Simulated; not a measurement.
# Timings for NH2SeOF: r²SCAN, CCSD(T) and more

NH2SeOF (SMILES ON[Se]F) has 6 atoms, and is taken here as neutral and with spin multiplicity 1. A run at the CCSD(T)/def2-TZVP level (153 basis functions) took 53 s, on 2 threads of an Arm Neoverse V1. Every run below took under a minute.

Neighbour distances include: Se–F 1.85 Å, N–Se 1.81 Å, N–O 1.41 Å, O–H 0.97 Å. Single points, computed with an electronic-structure code. Each one ran with 2 threads of an Arm Neoverse V1.
- r²SCAN-D4 (def2-SVP, 84 functions; no search from other starts): 1.7 s; energy −2631.88693 hartree
- HF (STO-3G, 35 functions): 0.16 s; energy −2600.23320 hartree

No ratio is drawn from the two times, since the runs differ in settings.

Another geometry was used too. Neighbour distances include: Se–F 1.79 Å, N–Se 1.77 Å, N–O 1.39 Å, O–H 0.97 Å. Single point, computed with an electronic-structure code. Settings: def2-TZVP (153 functions). CCSD(T) (12 frozen orbitals) took 53 s on 2 threads of an Arm Neoverse V1. Result: energy −2630.77072 hartree, correlation energy −1.01369 hartree.

The CCSD(T)/def2-TZVP run was launched with `dft run input.yaml --threads 2 --pin off --max-ram 4350MiB --events-out events.jsonl --progress --plain --runs-dir runs`.

Times are wall-clock times, each measured once on a host shared with other jobs, which makes it rough. The times of the program are those of a development build of December 2026. Unless noted, its times include a search for a lower state from other starts. Results belong to these settings; their convergence is not shown here.
